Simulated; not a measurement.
# C4H7FO2: results and run times by method

C4H7FO2 (SMILES CCC(=O)OCF) has 14 atoms, and is taken here as neutral and with spin multiplicity 1. A run at the CCSD(T)/def2-SVP level (133 basis functions) needed 26 s, on 4 threads of an Arm Neoverse V1. Every run below took under a minute.

Neighbour distances: C–F 1.36 Å, C–O 1.20 to 1.40 Å, C–C 1.51 to 1.52 Å, C–H 1.10 Å. Single points, run with an electronic-structure code. Hardware for each run: 4 threads of an Arm Neoverse V1.

| Method | Basis | Energy (hartree) | Correlation energy (hartree) | Wall time | Notes |
| --- | --- | --- | --- | --- | --- |
| MP2 | def2-TZVPP (315 functions) | −406.27615 | −1.37888 | 6.9 s | 7 frozen orbitals |
| CCSD(T) | def2-SVP (133 functions) | −405.59277 | −1.17559 | 26 s | 7 frozen orbitals |

No cost ratio is given, since the runs differ in settings.

Another geometry was used too. Neighbour distances: C–F 1.36 Å, C–O 1.20 to 1.39 Å, C–C 1.50 to 1.53 Å, C–H 1.09 to 1.10 Å. Single point, run with an electronic-structure code. Settings: def2-SVP (133 functions); no search from other starts. r²SCAN-D4 took 1.7 s on 4 threads of an Arm Neoverse V1. Result: energy −406.42266 hartree.

The CCSD(T)/def2-SVP run was launched with `dft run input.yaml --threads 4 --pin off --max-ram 7830MiB --events-out events.jsonl --progress --plain --runs-dir runs`.

Times are wall-clock times, each measured once on a shared host, where other jobs can slow it. The program was a development build of December 2026, and later builds may differ in speed. Unless noted, its times include a search for a lower state from other starts. Results belong to these settings; their convergence is not shown here.
